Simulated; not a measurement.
# The cost of calculations on CHF2MgSi

CHF2MgSi (SMILES C#[Si][Mg-]([F])[F]) has 6 atoms, and is taken here with a charge of −1 and with spin multiplicity 1. A run at the CCSD(T)/def2-SVPD level (119 basis functions) finished in 29 s, on 2 threads of an Intel Xeon at 2.5 GHz (Skylake/Cascade Lake).

Neighbour distances: Mg–Si 2.64 Å, Mg–F 1.81 Å, Si–C 1.63 Å, C–H 1.08 Å. Single points, run with an electronic-structure code. Each one ran with 2 threads of an Intel Xeon at 2.5 GHz (Skylake/Cascade Lake).
- PBE0 (def2-TZVPD, 204 functions; also forces): 11 s; energy −727.73380 hartree, HOMO–LUMO gap 4.67 eV
- MP2 (def2-TZVPPD, 217 functions; 9 frozen orbitals): 12 s; energy −727.08475 hartree, correlation energy −1.01217 hartree
- CCSD(T) (def2-SVPD, 119 functions; 9 frozen orbitals): 29 s; energy −726.36504 hartree, correlation energy −0.74027 hartree

No ratio to PBE0/def2-TZVPD is drawn for MP2/def2-TZVPPD or CCSD(T)/def2-SVPD, since the runs differ in settings.

Another geometry was used too. Neighbour distances: Mg–Si 2.47 Å, Mg–F 1.79 Å, Si–C 1.70 Å, C–H 1.08 Å. Single point, run with an electronic-structure code. Settings: def2-SVPD (119 functions); no search from other starts. r²SCAN-D4 took 4.2 s on 2 threads of an Intel Xeon at 2.5 GHz (Skylake/Cascade Lake). Result: energy −727.58490 hartree.

The CCSD(T)/def2-SVPD run was launched with `dft run input.yaml --threads 2 --pin off --max-ram 4350MiB --events-out events.jsonl --progress --plain --runs-dir runs`.

Each time is the wall time of a single run on a shared host, where other jobs can slow it. The program was a development build of December 2026, and later builds may differ in speed. Unless noted, its times include a search for a lower state from other starts. The results hold for the settings shown, and need not be converged.
